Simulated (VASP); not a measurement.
# PaFe3 at 3 levels of theory: results, times and hardware

The system is a crystal of composition PaFe3. A run at the r²SCAN level (4 atoms, 10×10×10 k mesh) needed 18 min in VASP, with 1 MPI rank on an AMD EPYC (Zen 5).

Cell: 4 atoms, space group Pm-3m, edges of 3.855 Å, angles of 90°, 14.32 Å³ per atom. Single points with populations, computed with VASP 6.6.1. Settings: a 10×10×10 k mesh; spin-polarised. Hardware for each run: 1 MPI rank on an AMD EPYC (Zen 5).
- PBE (plane waves to 600 eV with PAW (Fe, Pa); also fields on a grid): 4.5 min; no gap, pressure 0.0 GPa, net moment 4.42 μB
- PBEsol (plane waves to 600 eV with PAW (Fe, Pa)): 24 min; no gap, pressure −5.9 GPa, net moment 3.85 μB
- r²SCAN (plane waves to 800 eV with PAW (Fe, Pa); also fields on a grid): 18 min; no gap, pressure 1.3 GPa, net moment 4.60 μB

No ratio to PBE is drawn for r²SCAN, since the runs differ in settings. The time of r²SCAN includes a first step with PBE, which took 5.3 min.

Each step of the r²SCAN run was launched with `mpirun -np 1 vasp_std > vasp.out`.

Times are wall-clock times, each measured once on a shared host, where other jobs can slow it. The results hold for the settings shown, and need not be converged.
